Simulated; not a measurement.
C3H8BNO at 2 levels of theory: results, times and hardware

C3H8BNO (SMILES NC12[BH2-][O+]1CC2) has 14 atoms, and is taken here as neutral and with spin multiplicity 1. A run at the r²SCAN-D4/def2-SVP level (124 basis functions) needed 1.3 s, on 2 threads of an Intel Xeon 6975P-C (Granite Rapids). Every run below took under ten seconds.

Neighbour distances include: C–O 1.43 to 1.66 Å, C–N 1.36 Å, B–O 1.57 Å, C–C 1.52 to 1.53 Å. Single points, computed with an electronic-structure code. Each run used 2 threads of an Intel Xeon 6975P-C (Granite Rapids).

Method     Basis                     Energy (hartree)  HOMO–LUMO gap (eV)  Wall time  Notes
r²SCAN-D4  def2-SVP (124 functions)  −273.55447        6.48                1.3 s      no search from other starts
HF         STO-3G (38 functions)     −268.81353        –                   0.18 s

No cost ratio is given, since the runs differ in settings.

The r²SCAN-D4/def2-SVP run was launched with:
    dft run input.yaml --threads 2 --pin off --max-ram 5220MiB --events-out events.jsonl --progress --plain --runs-dir runs

Times are wall-clock times, each measured once on a host shared with other jobs, which makes it rough. The times of the program are those of a development build of December 2026. Unless noted, its times include a search for a lower state from other starts. The results hold for the settings shown, and need not be converged.
